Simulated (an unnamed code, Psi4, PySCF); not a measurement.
# Timings for BHSCl: PBE and more

BHSCl (SMILES S[B]Cl) has 4 atoms, and is taken here as neutral and with spin multiplicity 2.

Neighbour distances: B–Cl 1.72 Å, B–S 1.77 Å, S–H 1.34 Å. Single points, run with the unnamed code. Settings: STO-3G (24 functions); unrestricted. Each run used 1 thread of an Arm Neoverse V1.

| Method | Energy (hartree) | Correlation energy (hartree) | Wall time | Notes |
| --- | --- | --- | --- | --- |
| PBE | −873.66176 | – | 2.1 s |  |
| revPBE | −873.92894 | – | 2.1 s |  |
| r²SCAN | −874.05847 | – | 5.7 s |  |
| HF | −872.70394 | – | 0.20 s |  |
| HSE06 | −873.77961 | – | 2.7 s |  |
| PBE0 | −873.79613 | – | 2.2 s |  |
| ωB97M-V | −874.16771 | – | 26 s |  |
| B2PLYP | −873.72136 | – | 2.5 s | 11 frozen orbitals |
| MP2 | −872.76508 | −0.06115 | 0.20 s | 11 frozen orbitals |
| RPA@PBE | −872.83295 | −0.14748 | 2.5 s | 11 frozen orbitals |
| CCSD(T) | −872.78722 | −0.08329 | 0.34 s | 11 frozen orbitals |
| CCSDT | −872.78799 | −0.08406 | 1.2 s | 11 frozen orbitals |
| CCSDT(Q) | −872.78791 | −0.08397 | 1.6 s | 11 frozen orbitals |
| CCSDTQ | −872.78785 | −0.08392 | 76 s | 11 frozen orbitals |
| full CI | −872.78784 | – | 6.3 s | 11 frozen orbitals |

No ratio to PBE is drawn for the higher levels, because of different settings or searches for a lower state. CCSDTQ lies 0.63 millihartree below CCSD(T).

The geometry is the same as above. Single points, computed with PySCF 2.14.0. Settings: STO-3G (24 functions); unrestricted. Hardware for each run: 1 thread of an Arm Neoverse V1.

| Method | Energy (hartree) | Correlation energy (hartree) | Dipole (D) | Notes |
| --- | --- | --- | --- | --- |
| PBE | −873.66176 | – | 2.35 |  |
| r²SCAN | −874.05845 | – | 2.42 |  |
| PBE0 | −873.79613 | – | 2.42 |  |
| B2PLYP | −873.72136 | – | – | 11 frozen orbitals |
| MP2 | −872.76508 | −0.06115 | – | 11 frozen orbitals |
| CISD | −872.78170 | −0.07776 | – | 11 frozen orbitals |
| CCSD(T) | −872.78722 | −0.08329 | – | 11 frozen orbitals |
| CCSDT | −872.78799 | −0.08406 | – | 11 frozen orbitals |

CCSDT lies 0.77 millihartree below CCSD(T).

The geometry is the same as above. Single points, run with Psi4 1.11. Settings: unrestricted.

| Method | Basis | Energy (hartree) | Correlation energy (hartree) | Dipole (D) | Hardware | Notes |
| --- | --- | --- | --- | --- | --- | --- |
| B3LYP | cc-pVTZ (112 functions) | −883.91714 | – | 1.08 | 1 thread, Intel Xeon 6975P-C (Granite Rapids) | also forces |
| DSD-PBEP86 | aug-cc-pVDZ (86 functions) | −883.13275 | – | – | 1 thread, Intel Xeon Platinum 8375C (Ice Lake) | 11 frozen orbitals; density fitting for correlation |
| MP3 | aug-cc-pVDZ (86 functions) | −882.70124 | −0.38043 | – | 1 thread, Intel Xeon Platinum 8375C (Ice Lake) | 11 frozen orbitals |

No ratio to B3LYP/cc-pVTZ is drawn for DSD-PBEP86/aug-cc-pVDZ or MP3/aug-cc-pVDZ, since the runs differ in hardware and settings.

Neighbour distances at the start: B–Cl 1.74 Å, B–S 1.78 Å, S–H 1.36 Å. Geometry optimisations, computed with the unnamed code. Settings: def2-TZVP (111 functions); unrestricted. Hardware for each run: 1 thread of an Arm Neoverse V2.

| Method | Energy (hartree) | Correlation energy (hartree) | Dipole (D) | Wall time |
| --- | --- | --- | --- | --- |
| PBE0-D4 | −883.55015 | – | 1.11 | 26 s |
| MP2 | −882.76756 | −0.42788 | – | 27 s |

No ratio is drawn from the two times, since the runs differ in settings.

The MP3/aug-cc-pVDZ run was launched with `psi4 -i job.inp -o job.out -n 1`.

Times are wall-clock times, each measured once on a host shared with other jobs, which makes it rough. The unnamed code was a development build of December 2026, and later builds may differ in speed. Unless noted, its times include a search for a lower state from other starts. Results belong to these settings; their convergence is not shown here.
